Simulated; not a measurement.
BGeSiNH8: results and run times by method

BGeSiNH8 has 12 atoms, and is taken here as neutral and with spin multiplicity 1. A run at the CCSD(T)/def2-TZVPP level (264 basis functions) took 3.5 min, on 4 threads of an Arm Neoverse V2. Every run below took under five minutes.

Neighbour distances include: Ge–N 2.05 Å, B–Ge 2.08 Å, B–Si 2.00 Å, B–N 1.54 Å. Single points, run with an electronic-structure code. Each run used 4 threads of an Arm Neoverse V2.

Method      Basis                       Energy (hartree)  Correlation energy (hartree)  HOMO–LUMO gap (eV)  Dipole (D)  Wall time  Notes
LDA         def2-TZVPP (264 functions)  −2445.83616       –                             3.82                –           1.4 s
revPBE-D4   def2-TZVPP (264 functions)  −2450.72810       –                             3.87                –           2.4 s
B97M-V      def2-TZVPP (264 functions)  −2450.48750       –                             4.17                –           12 s
r²SCAN-D4   def2-TZVPP (264 functions)  −2450.86180       –                             4.23                3.20        5.5 s      also forces
HSE06-D4    def2-TZVPP (264 functions)  −2450.45301       –                             4.86                –           4.1 s
PBE0-D4     def2-TZVPP (264 functions)  −2450.46519       –                             5.61                –           3.7 s
r²SCANh-D4  def2-TZVPP (264 functions)  −2450.84895       –                             4.88                –           7.0 s
B2PLYP      def2-TZVPP (264 functions)  −2450.37543       –                             –                   –           6.5 s      16 frozen orbitals
MP2         def2-QZVPP (513 functions)  −2449.19246       −1.02387                      –                   –           29 s       16 frozen orbitals
RPA@PBE     def2-TZVPP (264 functions)  −2449.29629       −1.24799                      –                   –           6.0 s      16 frozen orbitals
CCSD(T)     def2-TZVPP (264 functions)  −2448.91983       −0.80586                      –                   –           3.5 min    16 frozen orbitals

At the same numerical settings on the same kind of machine, B2PLYP/def2-TZVPP took about 4.8 times as long as LDA/def2-TZVPP, RPA@PBE/def2-TZVPP about 4.5 times and CCSD(T)/def2-TZVPP about 150 times. No ratio to LDA/def2-TZVPP is drawn for r²SCAN-D4/def2-TZVPP or MP2/def2-QZVPP, since the runs differ in settings.

The CCSD(T)/def2-TZVPP run was launched with:
    dft run in.yaml --threads 4 --pin off --events-out ev --progress --plain --max-ram 10444MiB

Each time is the wall time of a single run on a shared host, where other jobs can slow it. The times of the program are those of a development build of December 2026. Unless noted, its times include a search for a lower state from other starts. The results hold for the settings shown, and need not be converged.
